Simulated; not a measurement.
What PBE and r²SCAN cost for NaHg

The system is a crystal of composition NaHg. A relaxation of cell and atoms at the r²SCAN level (8 atoms, 6×6×8 k mesh) finished in 4.1 min, on 4 threads of an Intel Xeon at 2.5 GHz (Skylake/Cascade Lake). Every run below took under five minutes.

Starting cell: 8 atoms, space group Cmcm, edges of 6.454, 6.454 and 5.206 Å, angles of 90°, 90° and 112.9°, 24.96 Å³ per atom. Relaxations of cell and atoms, run with an electronic-structure code. Settings: a 6×6×8 k mesh; no spin polarisation.

Method  Basis        Relaxed volume (Å³/atom)  Gap (eV)  Wall time  Hardware
PBE     PAW, 420 eV  26.58                     none      4.1 min    1 thread, Arm Neoverse V1
r²SCAN  PAW, 500 eV  25.13                     none      4.1 min    4 threads, Intel Xeon at 2.5 GHz (Skylake/Cascade Lake)

No cost ratio is given, since the runs differ in hardware and settings.

The r²SCAN run was launched with:
    dft run input.yaml --threads 4 --pin off --max-ram 8192MiB --backend cpu --events-out ev --progress --plain --runs-dir out

Each time is the wall time of a single run on a host shared with other jobs, which makes it rough. The times of the program are those of a development build of December 2026. Results belong to these settings; their convergence is not shown here.
